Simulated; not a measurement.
# Zn4SO3 at 2 levels of theory: results, times and hardware

The system is a crystal of composition Zn4SO3. A run at the r²SCAN level (8 atoms, 12×12×4 k mesh) needed 72 s, on 1 thread of an Intel Xeon 6975P-C (Granite Rapids), building on an earlier run.

Cell: 8 atoms, space group P-4m2, edges of 3.459, 3.459 and 9.351 Å, angles of 90°, 13.98 Å³ per atom. Single points, computed with an electronic-structure code. Settings: no spin polarisation. Hardware for each run: 1 thread of an Intel Xeon 6975P-C (Granite Rapids).

| Method | Basis | k mesh | Gap (eV) | Pressure (GPa) | Largest force (eV/Å) | Wall time | Notes |
| --- | --- | --- | --- | --- | --- | --- | --- |
| PBE | PAW, 420 eV | 6×6×4 | none | 0.0 | 0.018 | 6.3 s | also forces and stress |
| r²SCAN | PAW, 500 eV | 12×12×4 | 0.51 | – | – | 72 s | started from an earlier run; also bands on a path |

No cost ratio is given, since the runs differ in settings.

The r²SCAN run was launched with `dft run input.yaml --threads 1 --pin off --max-ram 2560MiB --backend cpu --events-out ev --progress --plain --runs-dir out`.

Times are wall-clock times, each measured once on a host shared with other jobs, which makes it rough. The times of the program are those of a development build of December 2026. Gaps are read on the k mesh, which can miss the band edges. The results hold for the settings shown, and need not be converged.
